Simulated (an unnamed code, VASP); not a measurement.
# Timings for PtPd2: PBE and r²SCAN

The system is a crystal of composition PtPd2. A run at the r²SCAN level (6 atoms, 9×9×9 k mesh) needed 6.5 min in VASP, with 1 MPI rank on an Intel Xeon.

Starting cell: 6 atoms, space group Fd-3m, edges of 5.138 Å, angles of 60°, 15.98 Å³ per atom. Relaxation of cell and atoms, computed with the unnamed code. Settings: plane waves to 420 eV with PAW; a 10×10×10 k mesh; no spin polarisation; PBE. Result: relaxed volume 16.06 Å³/atom, no gap.

Another cell: 6 atoms, space group Fd-3m, edges of 4.884 Å, angles of 60°, 13.73 Å³ per atom. Single point with fields on a grid, computed with VASP 6.6.1. Settings: plane waves to 550 eV with PAW (Pd, Pt); a 9×9×9 k mesh; no spin polarisation. r²SCAN took 6.5 min with 1 MPI rank on an Intel Xeon. Result: no gap, pressure 37.0 GPa.

The time of r²SCAN includes a first step with PBE, which took 96 s.

Each step of the r²SCAN run was launched with `mpirun -np 1 vasp_std > vasp.out`.

Each time is the wall time of a single run on a host shared with other jobs, which makes it rough. The results hold for the settings shown, and need not be converged.
